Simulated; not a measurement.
# CH9BSSi2 at 8 levels of theory: results, times and hardware

CH9BSSi2 (SMILES BC[SiH2]S[SiH3]) has 14 atoms, and is taken here as neutral and with spin multiplicity 1. A run at the CCSD(T)/def2-TZVPP level (314 basis functions) finished in 17 min, on 4 threads of an Arm Neoverse V1.

Neighbour distances include: Si–S 2.14 to 2.16 Å, Si–C 1.88 Å, B–C 1.55 Å, Si–H 1.48 to 1.49 Å. Single points, computed with an electronic-structure code. Each one ran with 4 threads of an Arm Neoverse V1.

| Method | Basis | Energy (hartree) | Correlation energy (hartree) | HOMO–LUMO gap (eV) | Dipole (D) | Wall time | Notes |
| --- | --- | --- | --- | --- | --- | --- | --- |
| PBE-D4 | def2-TZVPP (314 functions) | −1045.05994 | – | 4.27 | 1.53 | 4.3 s | also forces |
| r²SCAN-D4 | def2-TZVPP (314 functions) | −1045.51472 | – | 4.91 | 1.58 | 8.5 s | also forces |
| PBE0-D4 | def2-TZVPP (314 functions) | −1045.17324 | – | 6.37 | – | 6.0 s |  |
| ωB97M-V | def2-TZVPP (314 functions) | −1045.51972 | – | 10.34 | 1.57 | 21 s | also forces |
| ωB97X-V | def2-TZVPP (314 functions) | −1045.47241 | – | 10.77 | – | 14 s |  |
| B2PLYP | def2-TZVPP (314 functions) | −1045.19346 | – | – | – | 11 s | 17 frozen orbitals |
| MP2 | def2-QZVPP (594 functions) | −1044.08365 | −0.76440 | – | – | 49 s | 17 frozen orbitals |
| CCSD(T) | def2-TZVPP (314 functions) | −1044.10661 | −0.81972 | – | – | 17 min | 17 frozen orbitals |

On like hardware and at like settings, r²SCAN-D4/def2-TZVPP took about 2.0 times as long as PBE-D4/def2-TZVPP, and ωB97M-V/def2-TZVPP about 4.8 times. No ratio to PBE-D4/def2-TZVPP is drawn for the other higher levels, since the runs differ in settings.

The CCSD(T)/def2-TZVPP run was launched with `dft run in.yaml --threads 4 --pin off --events-out ev --progress --plain --max-ram 10444MiB`.

Each time is the wall time of a single run on a shared host, where other jobs can slow it. The times of the program are those of a development build of December 2026. Unless noted, its times include a search for a lower state from other starts. Results belong to these settings; their convergence is not shown here.
